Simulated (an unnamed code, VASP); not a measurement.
# How long does HSE06 take for CaAl15N15?

The system is a supercell of composition CaAl15N15. A run at the HSE06 level (31 atoms, 1×1×1 shifted k mesh) needed 25 s in the unnamed code, on one NVIDIA H100 GPU and 2 threads of an AMD EPYC 7R13 (Zen 3), building on an earlier run.

Cell: 31 atoms, edges of 6.260, 6.260 and 10.036 Å, angles of 90°, 90° and 120°, 10.99 Å³ per atom. Single points with forces, run with the unnamed code. Settings: a 1×1×1 shifted k mesh; no spin polarisation. Hardware for each run: one NVIDIA H100 GPU and 2 threads of an AMD EPYC 7R13 (Zen 3).

| Method | Basis | Gap (eV) | Largest force (eV/Å) | Wall time | Notes |
| --- | --- | --- | --- | --- | --- |
| LDA | PAW, 420 eV | 1.84 | 0.221 | 26 s |  |
| PBE | PAW, 550 eV | 1.93 | 0.006 | 20 s |  |
| r²SCAN | PAW, 500 eV | 2.32 | 0.210 | 29 s |  |
| HSE06 | PAW, 420 eV | 2.96 | 0.259 | 25 s | started from an earlier run; also populations and analysis of states |

No ratio to PBE is drawn for r²SCAN or HSE06, since the runs differ in settings. The gap is 1.12 eV wider with HSE06 than with LDA.

The cell is the same as above. Single points with forces and stress, computed with VASP 6.6.1. Settings: no spin polarisation. Hardware for each run: 1 MPI rank on an AMD EPYC (Zen 5).

| Method | Basis | k mesh | Gap (eV) | Pressure (GPa) | Largest force (eV/Å) | Notes |
| --- | --- | --- | --- | --- | --- | --- |
| PBE | PAW (Al, Ca_sv, N), 520 eV | 1×1×1 | 3.24 | 5.3 | 1.582 |  |
| r²SCAN | PAW (Al, Ca_sv, N), 580 eV | 1×1×1 shifted | 2.31 | 0.0 | 0.214 | symmetry off; also fields on a grid |
| HSE06 | PAW (Al, Ca_sv, N), 520 eV | 1×1×1 shifted | 3.03 | −0.9 | 0.256 | PRECFOCK = Fast; symmetry off |

Each step of the HSE06 (VASP) run was launched with `mpirun -np 1 vasp_std > vasp.out`.

Times are wall-clock times, each measured once on a host shared with other jobs, which makes it rough. Other jobs may have used the GPU too. The unnamed code was a development build of December 2026, and later builds may differ in speed. Gaps lie between the cell's highest filled and lowest empty level on the k mesh. The 1×1×1 mesh is coarse, and a denser one would cost more. Results belong to these settings; their convergence is not shown here.
